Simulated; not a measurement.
# How long does CCSD(T) take for C2H9AlGeO?

C2H9AlGeO has 14 atoms, and is taken here as neutral and with spin multiplicity 1. A run at the CCSD(T)/def2-SVP level (137 basis functions) needed 55 s, on 2 threads of an Intel Xeon at 2.5 GHz (Skylake/Cascade Lake).

Neighbour distances include: Ge–C 1.96 Å, Al–O 1.98 Å, Al–C 1.96 Å, C–O 1.53 Å. Single points, computed with an electronic-structure code. Each one ran with 2 threads of an Intel Xeon at 2.5 GHz (Skylake/Cascade Lake).
- MP2 (def2-TZVPP, 309 functions; 17 frozen orbitals): 29 s; energy −2474.11553 hartree, correlation energy −0.94179 hartree
- CCSD(T) (def2-SVP, 137 functions; 17 frozen orbitals): 55 s; energy −2473.49765 hartree, correlation energy −0.85416 hartree

No ratio is drawn from the two times, since the runs differ in settings.

Another geometry was used too. Neighbour distances include: Ge–C 1.96 Å, Al–O 1.83 Å, Al–C 1.99 Å, C–O 1.51 Å. Single point, run with an electronic-structure code. Settings: def2-SVP (137 functions); no search from other starts. r²SCAN-D4 took 10 s on 2 threads of an Intel Xeon at 2.5 GHz (Skylake/Cascade Lake). Result: energy −2475.67530 hartree, HOMO–LUMO gap 6.17 eV.

The CCSD(T)/def2-SVP run was launched with `dft run input.yaml --threads 2 --pin off --max-ram 5220MiB --events-out events.jsonl --progress --plain --runs-dir runs`.

Times are wall-clock times, each measured once on a host shared with other jobs, which makes it rough. The times of the program are those of a development build of December 2026. Unless noted, its times include a search for a lower state from other starts. The results hold for the settings shown, and need not be converged.
